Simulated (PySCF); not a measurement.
# How long does PBE0 take for C4H7S?

C4H7S (SMILES C=C(C)C[S-]) has 12 atoms, and is taken here with a charge of −1 and with spin multiplicity 1. An NMR calculation at the PBE0/pcSseg-1 level (127 basis functions) needed 22 s in PySCF, on 1 thread of an Intel Xeon Platinum 8259CL (Cascade Lake).

Neighbour distances: C–S 1.82 Å, C–C 1.33 to 1.50 Å, C–H 1.08 to 1.10 Å. NMR calculations, run with PySCF 2.14.0 (with in-house routines). Settings: density fitting. Hardware for each run: 1 thread of an Intel Xeon Platinum 8259CL (Cascade Lake).

| Method | Basis | Mean C shielding (ppm) | Mean H shielding (ppm) | HOMO–LUMO gap (eV) | Wall time | Notes |
| --- | --- | --- | --- | --- | --- | --- |
| PW91 | pcSseg-1 (127 functions) | 98.4 | 28.40 | 3.25 | 16 s | continuum solvent, dichloromethane; also field gradients and a triplet excitation |
| PBE0 | pcSseg-1 (127 functions) | 103.5 | 28.65 | 4.45 | 22 s | also field gradients and a triplet excitation |
| ωB97X | aug-pcSseg-1 (200 functions) | 104.4 | 28.63 | 5.87 | 38 s |  |

No ratio to PW91/pcSseg-1 is drawn for PBE0/pcSseg-1 or ωB97X/aug-pcSseg-1, since the runs differ in settings.

Each time is the wall time of a single run on a shared host, where other jobs can slow it. Results belong to these settings; their convergence is not shown here.
